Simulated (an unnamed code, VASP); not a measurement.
# What HSE06 cost for Be2V

The system is a crystal of composition Be2V. A run at the HSE06 level (6 atoms, 3×3×3 k mesh) needed 4.8 min in VASP, with 1 MPI rank on an Intel Xeon Platinum 8375C (Ice Lake).

Starting cell: 6 atoms, space group Fd-3m, edges of 4.256 Å, angles of 60°, 9.08 Å³ per atom. Relaxation of cell and atoms, run with the unnamed code. Further output: fields on a grid. Settings: plane waves to 420 eV with PAW; a 9×9×9 k mesh; no spin polarisation; PBEsol. Result: relaxed volume 9.47 Å³/atom, no gap.

Another cell: 6 atoms, space group Fd-3m, edges of 4.428 Å, angles of 60°, 10.23 Å³ per atom. Single point with fields on a grid, run with VASP 6.6.1. Settings: plane waves to 520 eV with PAW (Be, V_sv); a 3×3×3 k mesh; no spin polarisation. HSE06 (PRECFOCK = Fast) took 4.8 min with 1 MPI rank on an Intel Xeon Platinum 8375C (Ice Lake). Result: no gap, pressure −11.5 GPa.

The time of HSE06 includes a first step with PBE, which took 15 s.

Each step of the HSE06 run was launched with `mpirun -np 1 vasp_std > vasp.out`.

Each time is the wall time of a single run on a host shared with other jobs, which makes it rough. The unnamed code was a development build of December 2026. The 3×3×3 mesh is coarse, and a denser one would cost more. The results hold for the settings shown, and need not be converged.
